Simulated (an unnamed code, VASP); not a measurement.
# Si63Te: results and run times by method

The system is a supercell of composition Si63Te with a charge of +2 per cell. A run at the HSE06 level (64 atoms, 1×1×1 shifted k mesh) finished in 32 s in the unnamed code, on one NVIDIA H100 GPU and 2 threads of an AMD EPYC 7R13 (Zen 3).

Cell: 64 atoms, edges of 10.866 Å, angles of 90°, 20.04 Å³ per atom. Single points with forces, populations and analysis of states, computed with the unnamed code. Settings: a 1×1×1 shifted k mesh; no spin polarisation; symmetry off. Each one ran with one NVIDIA H100 GPU and 2 threads of an AMD EPYC 7R13 (Zen 3).

| Method | Basis | Gap (eV) | Largest force (eV/Å) | Wall time |
| --- | --- | --- | --- | --- |
| r²SCAN | PAW, 500 eV | 1.16 | 0.061 | 7.9 s |
| HSE06 | PAW, 420 eV | 1.58 | 0.096 | 32 s |

No cost ratio is given, since the runs differ in settings.

Another structure of this composition, at the start: 64 atoms, edges of 10.888 Å, angles of 90°, 20.17 Å³ per atom. Relaxation of the atoms, computed with the unnamed code. Settings: plane waves to 500 eV with PAW; a 2×2×2 shifted k mesh; no spin polarisation. r²SCAN took 7.7 min on 8 threads of an Arm Neoverse N1. Result: gap 1.13 eV.

Starting cell: 64 atoms, edges of 10.866 Å, angles of 90°, 20.04 Å³ per atom. Its atoms' positions may differ from those above. Relaxation of the atoms, computed with the unnamed code. Further output: populations and analysis of states. Settings: plane waves to 420 eV with PAW; a 1×1×1 shifted k mesh; no spin polarisation; symmetry off. HSE06 took 42 s on one NVIDIA H100 GPU and 2 threads of an AMD EPYC 7R13 (Zen 3). Result: gap 1.58 eV.

Another structure of this composition: 64 atoms, edges of 10.862 Å, angles of 90°, 20.02 Å³ per atom. Single point with forces and stress, computed with VASP 6.6.1. Settings: plane waves to 400 eV with PAW (Si, Te); a 1×1×1 k mesh; no spin polarisation; PBE with 1 MPI rank on an Intel Xeon Platinum 8488C (Sapphire Rapids). Result: largest force 0.013 eV/Å.

The HSE06 (single point) run was launched with `dft run in.yaml --threads 2 --pin off --max-ram 20900MiB --runs-dir r --events-out ev --progress --plain --backend cuda --devices 0, --max-vram 18GiB`.

Each time is the wall time of a single run on a host shared with other jobs, which makes it rough. Other jobs may have used the GPU too. The times of the unnamed code are those of a development build of December 2026. Gaps lie between the cell's highest filled and lowest empty level on the k mesh. Results belong to these settings; their convergence is not shown here.
